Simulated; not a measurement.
# The cost of calculations on C4H10Cd

C4H10Cd has 15 atoms, and is taken here with a charge of +1 and with spin multiplicity 2. A run at the CCSD(T)/def2-TZVPP level (320 basis functions) took 91 s, on one NVIDIA H100 GPU and 2 threads of an AMD EPYC 7R13 (Zen 3). Every run below took under five minutes.

Neighbour distances: Cd–C 2.13 Å, C–C 1.53 Å, C–H 1.09 to 1.10 Å. Single points, computed with an electronic-structure code. Settings: unrestricted; core potential.

| Method | Basis | Energy (hartree) | Correlation energy (hartree) | Wall time | Hardware | Notes |
| --- | --- | --- | --- | --- | --- | --- |
| PBE-D4 | def2-TZVPP (320 functions) | −325.73524 | – | 7.0 s | 1 × NVIDIA H100 + 2 threads, AMD EPYC 7R13 (Zen 3) |  |
| r²SCAN-D4 | def2-TZVPP (320 functions) | −325.91112 | – | 8.5 s | 1 × NVIDIA H100 + 2 threads, AMD EPYC 7R13 (Zen 3) |  |
| HF | def2-mTZVPP (159 functions) | −323.89790 | – | 9.0 s | 2 threads, AMD EPYC 7R13 (Zen 3) |  |
| B3LYP-D4 | def2-TZVPP (320 functions) | −326.03299 | – | 6.0 s | 1 × NVIDIA H100 + 2 threads, AMD EPYC 7R13 (Zen 3) |  |
| PBE0-D4 | def2-TZVPP (320 functions) | −325.74872 | – | 5.5 s | 1 × NVIDIA H100 + 2 threads, AMD EPYC 7R13 (Zen 3) |  |
| ωB97M-V | def2-TZVPP (320 functions) | −325.76989 | – | 7.0 s | 1 × NVIDIA H100 + 2 threads, AMD EPYC 7R13 (Zen 3) |  |
| B2PLYP | def2-TZVPP (320 functions) | −325.70656 | – | 7.0 s | 1 × NVIDIA H100 + 2 threads, AMD EPYC 7R13 (Zen 3) | 4 frozen orbitals |
| MP2 | def2-QZVPP (616 functions) | −325.44907 | −1.52743 | 13 s | 1 × NVIDIA H100 + 2 threads, AMD EPYC 7R13 (Zen 3) | 4 frozen orbitals |
| CCSD(T) | def2-TZVPP (320 functions) | −325.38614 | −1.47456 | 91 s | 1 × NVIDIA H100 + 2 threads, AMD EPYC 7R13 (Zen 3) | 4 frozen orbitals |

No ratio to PBE-D4/def2-TZVPP is drawn for the higher levels, because of different settings or searches for a lower state. ⟨S²⟩ of the unrestricted determinant reaches 0.90, against 0.75 for a pure spin state. A busy host probably lengthened the run of B2PLYP/def2-TZVPP.

The CCSD(T)/def2-TZVPP run was launched with `dft run in.yaml --threads 2 --pin off --events-out ev --progress --plain --max-ram 22528MiB --backend cuda --devices 0, --max-vram 18GiB`.

Each time is the wall time of a single run on a host shared with other jobs, which makes it rough. Other jobs may have used the GPU too. The program was a development build of December 2026, and later builds may differ in speed. Unless noted, its times include a search for a lower state from other starts. The results hold for the settings shown, and need not be converged.
